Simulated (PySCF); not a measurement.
# What PBE and TPSS cost for C2H6ITl

C2H6ITl has 10 atoms, and is taken here as neutral and with spin multiplicity 1. A run at the TPSS level (110 basis functions) took 13 s in PySCF, on 2 threads of an Arm Neoverse V1, building on an earlier run.

Neighbour distances: Tl–I 2.83 Å, Tl–C 2.18 Å, C–H 1.10 Å. Single points with forces, run with PySCF 2.14.0. Settings: Tl def2-SVP with ECP60, C def2-SVP, H def2-SVP, I def2-SVP with ECP28 (110 functions); density fitting; started from an earlier run. Each run used 2 threads of an Arm Neoverse V1.

| Method | Energy (hartree) | HOMO–LUMO gap (eV) | Dipole (D) | Wall time |
| --- | --- | --- | --- | --- |
| PBE | −549.89229 | 3.35 | 4.78 | 8.6 s |
| revPBE | −550.08764 | 3.40 | 4.83 | 8.7 s |
| TPSS | −549.85553 | 3.55 | 4.96 | 13 s |

No ratio to PBE is drawn for TPSS, because of a start from an earlier run.

The TPSS run was launched with `OMP_NUM_THREADS=2 python run.py`.

Times are wall-clock times, each measured once on a host shared with other jobs, which makes it rough. Results belong to these settings; their convergence is not shown here.
